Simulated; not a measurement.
# Al47BN48: results and run times by method

The system is a supercell of composition Al47BN48 with a charge of +1 per cell. A run at the HSE06 level (96 atoms, 1×1×1 shifted k mesh) finished in 2.7 min, on 8 threads of an AMD EPYC 9R45 (Zen 5), building on an earlier run. Every run below took under five minutes.

Cell: 96 atoms, edges of 10.842, 10.842 and 10.035 Å, angles of 90°, 90° and 120°, 10.64 Å³ per atom. Single points with forces, run with an electronic-structure code. Settings: spin-polarised; total moment held. Each one ran with 8 threads of an AMD EPYC 9R45 (Zen 5).

| Method | Basis | k mesh | Gap (eV) | Largest force (eV/Å) | Net moment (μB) | Wall time | Notes |
| --- | --- | --- | --- | --- | --- | --- | --- |
| PBE | PAW (an earlier set), 420 eV | 2×2×2 shifted | none | 0.093 | 1.00 | 25 s | started from an earlier run; also populations, field gradients and analysis of states |
| r²SCAN | PAW (an earlier set), 500 eV | 1×1×1 shifted | 0.09 | 0.205 | 1.00 | 19 s |  |
| HSE06 | PAW (an earlier set), 420 eV | 1×1×1 shifted | 0.28 | 0.165 | 1.00 | 2.7 min | started from an earlier run; also populations, field gradients and analysis of states |

No ratio to PBE is drawn for r²SCAN or HSE06, since the runs differ in settings. At one k point in this cell, the results of HSE06 may be off.

The HSE06 run was launched with `dft run input.yaml --threads 8 --pin off --max-ram 18841MiB --backend cpu --events-out ev --progress --plain --runs-dir out`.

Each time is the wall time of a single run on a shared host, where other jobs can slow it. The times of the program are those of a development build of December 2026. With spin, its times can include a search for a lower state. Gaps lie between the cell's highest filled and lowest empty level on the k mesh. The results hold for the settings shown, and need not be converged.
